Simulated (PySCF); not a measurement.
# C6H7FO: results and run times by method

C6H7FO (SMILES C#CC(C)(C=O)CF) has 15 atoms, and is taken here as neutral and with spin multiplicity 1. A TDDFT calculation at the PBE0/def2-SVPD level (222 basis functions) took 47 s in PySCF, on 1 thread of an Arm Neoverse V2. Every run below took under a minute.

Neighbour distances: C–F 1.37 Å, C–O 1.20 Å, C–C 1.20 to 1.54 Å, C–H 1.05 to 1.10 Å. TDDFT calculations with polarisability, computed with PySCF 2.14.0 (with in-house routines). Settings: def2-SVPD (222 functions); density fitting. Each run used 1 thread of an Arm Neoverse V2.

| Method | Lowest singlet excitation (eV) | HOMO–LUMO gap (eV) | Wall time | Notes |
| --- | --- | --- | --- | --- |
| PBE | 3.95 | 3.70 | 47 s | 6 singlets |
| PBE0 | 4.21 | 6.36 | 47 s | 6 singlets and 2 triplets |

No ratio is drawn from the two times, since the runs differ in settings.

Times are wall-clock times, each measured once on a shared host, where other jobs can slow it. Results belong to these settings; their convergence is not shown here.
